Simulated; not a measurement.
# The cost of calculations on CH4GaLiO

CH4GaLiO has 8 atoms, and is taken here as neutral and with spin multiplicity 1. A run at the r²SCAN-D4/def2-SVP level (89 basis functions) finished in 1.8 s, on 2 threads of an Arm Neoverse V1.

Neighbour distances include: Ga–O 1.86 Å, C–O 1.55 Å, Li–O 1.78 Å, Li–C 1.90 Å. No bond of normal length joins CH2GaLiO, H and H, which come within 0.81 Å. Single points, computed with an electronic-structure code. Hardware for each run: 2 threads of an Arm Neoverse V1.

| Method | Basis | Energy (hartree) | Wall time | Notes |
| --- | --- | --- | --- | --- |
| r²SCAN-D4 | def2-SVP (89 functions) | −2047.65815 | 1.8 s | no search from other starts |
| HF | STO-3G (37 functions) | −2021.69692 | 0.63 s |  |

No cost ratio is given, since the runs differ in settings.

The r²SCAN-D4/def2-SVP run was launched with `dft run input.yaml --threads 2 --pin off --max-ram 4350MiB --events-out events.jsonl --progress --plain --runs-dir runs`.

Times are wall-clock times, each measured once on a host shared with other jobs, which makes it rough. The times of the program are those of a development build of December 2026. Unless noted, its times include a search for a lower state from other starts. The results hold for the settings shown, and need not be converged.
